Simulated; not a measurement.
# Zr7AlO15 at 3 levels of theory: results, times and hardware

The system is a supercell of composition Zr7AlO15. A run at the HSE06 level (23 atoms, 1×1×1 shifted k mesh) took 27 s, on 8 threads of an Arm Neoverse V2, building on an earlier run. Every run below took under a minute.

Cell: 23 atoms, edges of 7.511, 6.818 and 7.376 Å, angles of 63.8°, 65.7° and 61.7°, 12.54 Å³ per atom. Single points with forces, computed with an electronic-structure code. Settings: a 1×1×1 shifted k mesh; spin-polarised; total moment held. Each one ran with 8 threads of an Arm Neoverse V2.
- PBE (plane waves to 550 eV with PAW (an earlier set)): 3.5 s; gap 0.99 eV, largest force 0.010 eV/Å, net moment 1.00 μB
- r²SCAN (plane waves to 500 eV with PAW (an earlier set)): 7.4 s; gap 1.33 eV, largest force 0.208 eV/Å, net moment 1.00 μB
- HSE06 (plane waves to 420 eV with PAW (an earlier set); started from an earlier run; also populations, field gradients and analysis of states): 27 s; gap 1.93 eV, largest force 0.273 eV/Å, net moment 1.00 μB

No ratio to PBE is drawn for r²SCAN or HSE06, since the runs differ in settings. At one k point in this cell, the results of HSE06 may be off.

The HSE06 run was launched with `dft run input.yaml --threads 8 --pin off --max-ram 18841MiB --backend cpu --events-out ev --progress --plain --runs-dir out`.

Times are wall-clock times, each measured once on a shared host, where other jobs can slow it. The program was a development build of December 2026, and later builds may differ in speed. With spin, its times can include a search for a lower state. Gaps lie between the cell's highest filled and lowest empty level on the k mesh. The 1×1×1 mesh is coarse, and a denser one would cost more. Results belong to these settings; their convergence is not shown here.
